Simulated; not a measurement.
# SiN2H3Cl: results and run times by method

SiN2H3Cl (SMILES N=[Si](N)Cl) has 7 atoms, and is taken here as neutral and with spin multiplicity 1. A run at the CCSD(T)/def2-TZVP level (154 basis functions) needed 83 s, on 1 thread of an Arm Neoverse N1.

Neighbour distances: Si–Cl 2.07 Å, Si–N 1.59 to 1.69 Å, N–H 1.01 Å. Single points, computed with an electronic-structure code. Each run used 1 thread of an Arm Neoverse N1.

| Method | Basis | Energy (hartree) | Correlation energy (hartree) | HOMO–LUMO gap (eV) | Dipole (D) | Wall time | Notes |
| --- | --- | --- | --- | --- | --- | --- | --- |
| PBE0 | def2-TZVPD (190 functions) | −860.74269 | – | 6.18 | 2.61 | 17 s | also forces |
| CCSD(T) | def2-TZVP (154 functions) | −859.98290 | −0.77143 | – | – | 83 s | 12 frozen orbitals |

No cost ratio is given, since the runs differ in settings.

Another geometry was used too. Neighbour distances: Si–Cl 2.02 Å, Si–N 1.61 to 1.70 Å, N–H 1.00 to 1.01 Å. Single point, computed with an electronic-structure code. Settings: def2-SVP (79 functions); no search from other starts. r²SCAN-D4 took 3.9 s on 1 thread of an Arm Neoverse N1. Result: energy −860.62289 hartree, HOMO–LUMO gap 5.06 eV.

The CCSD(T)/def2-TZVP run was launched with `dft run input.yaml --threads 1 --pin off --max-ram 2610MiB --events-out events.jsonl --progress --plain --runs-dir runs`.

Times are wall-clock times, each measured once on a shared host, where other jobs can slow it. The program was a development build of December 2026, and later builds may differ in speed. Unless noted, its times include a search for a lower state from other starts. Results belong to these settings; their convergence is not shown here.
